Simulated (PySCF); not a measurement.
# C5H9NOSi: results and run times by method

C5H9NOSi (SMILES Cc1coc(N[SiH3])c1) has 17 atoms, and is taken here as neutral and with spin multiplicity 1. An NMR calculation at the HSE06/pcSseg-1 level (188 basis functions) needed 53 s in PySCF, on 1 thread of an Arm Neoverse V1.

Neighbour distances include: Si–N 1.73 Å, C–O 1.35 to 1.36 Å, C–N 1.37 Å, C–C 1.36 to 1.49 Å. NMR calculations, run with PySCF 2.14.0 (with in-house routines). Settings: pcSseg-1 (188 functions); density fitting. Hardware for each run: 1 thread of an Arm Neoverse V1.

| Method | Mean C shielding (ppm) | Mean H shielding (ppm) | HOMO–LUMO gap (eV) | Wall time |
| --- | --- | --- | --- | --- |
| HSE06 | 80.8 | 27.71 | 5.03 | 53 s |
| PBE0 | 81.7 | 27.70 | 5.80 | 23 s |

Times are wall-clock times, each measured once on a shared host, where other jobs can slow it. Results belong to these settings; their convergence is not shown here.
